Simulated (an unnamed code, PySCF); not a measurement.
# C6H11O at 4 levels of theory: results, times and hardware

C6H11O (SMILES CCC(C)CC#[O+]) has 18 atoms, and is taken here with a charge of +1 and with spin multiplicity 1. A run at the CCSD(T)/def2-SVP level (153 basis functions) took 37 s in the unnamed code, on 4 threads of an Arm Neoverse V1.

Neighbour distances: C–O 1.12 Å, C–C 1.42 to 1.59 Å, C–H 1.10 to 1.11 Å. Single points, computed with the unnamed code. Hardware for each run: 4 threads of an Arm Neoverse V1.

| Method | Basis | Energy (hartree) | Correlation energy (hartree) | Wall time | Notes |
| --- | --- | --- | --- | --- | --- |
| MP2 | def2-TZVPP (371 functions) | −309.56196 | −1.23078 | 9.9 s | 7 frozen orbitals |
| CCSD(T) | def2-SVP (153 functions) | −309.09786 | −1.11707 | 37 s | 7 frozen orbitals |

No cost ratio is given, since the runs differ in settings.

Another geometry was used too. Neighbour distances: C–O 1.12 Å, C–C 1.38 to 1.59 Å, C–H 1.09 to 1.10 Å. TDDFT calculation with polarisability, run with PySCF 2.14.0 (with in-house routines). Settings: def2-SVPD (231 functions); density fitting; PBE0 (6 singlets and 2 triplets). Result: lowest singlet excitation 5.34 eV, HOMO–LUMO gap 6.54 eV.

Another geometry was used too. Neighbour distances: C–O 1.12 Å, C–C 1.37 to 1.59 Å, C–H 1.09 to 1.10 Å. Single point, run with the unnamed code. Settings: def2-SVP (153 functions); no search from other starts. r²SCAN-D4 took 2.0 s on 4 threads of an Arm Neoverse V1. Result: energy −309.77806 hartree.

The CCSD(T)/def2-SVP run was launched with `dft run input.yaml --threads 4 --pin off --max-ram 7830MiB --events-out events.jsonl --progress --plain --runs-dir runs`.

Times are wall-clock times, each measured once on a host shared with other jobs, which makes it rough. The unnamed code was a development build of December 2026, and later builds may differ in speed. Unless noted, its times include a search for a lower state from other starts. The results hold for the settings shown, and need not be converged.
